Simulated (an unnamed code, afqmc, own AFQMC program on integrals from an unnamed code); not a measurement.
# N2H: results and run times by method

N2H has 3 atoms, and is taken here with a charge of −1 and with spin multiplicity 3, which need not be its ground state. A run at the CCSDT(Q)/aug-cc-pVDZ level (55 basis functions) took 13 s in the unnamed code, on one NVIDIA H100 GPU and 1 thread of an AMD EPYC 7R13 (Zen 3).

Neighbour distances: N–N 1.16 Å, N–H 1.06 Å. Single points, run with the unnamed code. Settings: unrestricted.

| Method | Basis | Energy (hartree) | Correlation energy (hartree) | Wall time | Hardware | Notes |
| --- | --- | --- | --- | --- | --- | --- |
| PBE | aug-cc-pVDZ (55 functions) | −109.91086 | – | 2.4 s | 1 thread, AMD EPYC 7R13 (Zen 3) |  |
| r²SCAN | aug-cc-pVDZ (55 functions) | −109.96841 | – | 6.0 s | 1 thread, AMD EPYC 7R13 (Zen 3) |  |
| B3LYP | aug-cc-pVDZ (55 functions) | −110.02914 | – | 2.6 s | 1 thread, AMD EPYC 7R13 (Zen 3) |  |
| PBE0 | aug-cc-pVDZ (55 functions) | −109.90277 | – | 4.1 s | 1 thread, AMD EPYC 7R13 (Zen 3) |  |
| ωB97M-V | aug-cc-pVDZ (55 functions) | −109.98302 | – | 6.0 s | 1 thread, AMD EPYC 7R13 (Zen 3) |  |
| B2PLYP | aug-cc-pVDZ (55 functions) | −109.92588 | – | 1.6 s | 1 thread, AMD EPYC 7R13 (Zen 3) | 2 frozen orbitals |
| CCSD(T) | def2-TZVPPD (91 functions) | −109.80629 | −0.41030 | 11 s | 1 × NVIDIA H100 + 1 thread, AMD EPYC 7R13 (Zen 3) | 2 frozen orbitals |
| CCSDT(Q) | aug-cc-pVDZ (55 functions) | −109.75914 | −0.34680 | 13 s | 1 × NVIDIA H100 + 1 thread, AMD EPYC 7R13 (Zen 3) | 2 frozen orbitals |

No ratio to PBE/aug-cc-pVDZ is drawn for the higher levels, because of different hardware or settings or searches for a lower state. The highest filled level lies above zero in at least one run, where the extra charge is then held only by the finite basis.

The geometry is the same as above. Single point, run with afqmc (an in-house AFQMC program). Settings: aug-cc-pVDZ (55 functions); unrestricted; 12 correlated electrons; integrals made beforehand. AFQMC/CISD (phaseless, with the CISD trial state; statistical error 0.20 millihartree) result: energy −109.75807 hartree.

The CCSDT(Q)/aug-cc-pVDZ run was launched with `dft run in.yaml --threads 1 --pin off --events-out ev --progress --plain --max-ram 24576MiB --backend cuda --devices 0, --max-vram 18GiB`.

Times are wall-clock times, each measured once on a host shared with other jobs, which makes it rough. Other jobs may have used the GPU too. The unnamed code was a development build of December 2026, and later builds may differ in speed. Unless noted, its times include a search for a lower state from other starts. Results belong to these settings; their convergence is not shown here.
